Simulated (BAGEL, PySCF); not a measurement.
# How long does B2PLYP take for C2H6BP?

C2H6BP (SMILES [BH3-][PH+]1C=C1) has 10 atoms, and is taken here as neutral and with spin multiplicity 1. A run at the B2PLYP/6-311G** level (116 basis functions) took 23 s in PySCF, on 1 thread of an Arm Neoverse V1. Every run below took under a minute.

Neighbour distances include: C–P 1.82 Å, B–P 1.95 Å, C–C 1.32 Å, P–H 1.41 Å. Single points, run with BAGEL 1.2.2. Settings: 6-31G* (72 functions); density fitting with qzvpp-jkfit. Each one ran with 1 thread of an Arm Neoverse V2.

| Method | Energy (hartree) | HOMO–LUMO gap (eV) | Dipole (D) | Wall time |
| --- | --- | --- | --- | --- |
| HF | −444.50827 | 14.08 | 5.08 | 1.1 s |
| B3LYP | −445.91833 | 6.76 | 4.70 | 8.4 s |
| PBE0 | −445.63048 | 7.16 | 4.78 | 8.1 s |

No ratio to HF is drawn for B3LYP or PBE0, because of a very short run.

The geometry is the same as above. Single point, run with PySCF 2.14.0. Settings: 6-311G** (116 functions). B2PLYP (8 frozen orbitals) took 23 s on 1 thread of an Arm Neoverse V1. Result: energy −445.69282 hartree.

The B2PLYP/6-311G** run was launched with `OMP_NUM_THREADS=1 python input.py`.

Times are wall-clock times, each measured once on a host shared with other jobs, which makes it rough. Results belong to these settings; their convergence is not shown here.
